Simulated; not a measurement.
# C4H14BN at 3 levels of theory: results, times and hardware

C4H14BN (SMILES [BH3-][NH2+]CC(C)C) has 20 atoms, and is taken here as neutral and with spin multiplicity 1. A run at the CCSD(T)/def2-SVP level (154 basis functions) finished in 32 s, on 4 threads of an Arm Neoverse V1. Every run below took under a minute.

Neighbour distances include: C–N 1.47 Å, C–C 1.52 to 1.53 Å, B–N 1.63 Å, N–H 1.02 Å. Single points, run with an electronic-structure code. Hardware for each run: 4 threads of an Arm Neoverse V1.

| Method | Basis | Energy (hartree) | Correlation energy (hartree) | Wall time | Notes |
| --- | --- | --- | --- | --- | --- |
| MP2 | def2-TZVPP (382 functions) | −239.90768 | −1.06433 | 9.3 s | 6 frozen orbitals |
| CCSD(T) | def2-SVP (154 functions) | −239.56873 | −0.98583 | 32 s | 6 frozen orbitals |

No ratio is drawn from the two times, since the runs differ in settings.

Another geometry was used too. Neighbour distances include: C–N 1.46 Å, C–C 1.53 Å, B–N 1.64 Å, N–H 1.01 to 1.02 Å. Single point, run with an electronic-structure code. Settings: def2-SVP (154 functions); no search from other starts. r²SCAN-D4 took 2.0 s on 4 threads of an Arm Neoverse V1. Result: energy −240.12619 hartree.

The CCSD(T)/def2-SVP run was launched with `dft run input.yaml --threads 4 --pin off --max-ram 7830MiB --events-out events.jsonl --progress --plain --runs-dir runs`.

Times are wall-clock times, each measured once on a shared host, where other jobs can slow it. The program was a development build of December 2026, and later builds may differ in speed. Unless noted, its times include a search for a lower state from other starts. Results belong to these settings; their convergence is not shown here.
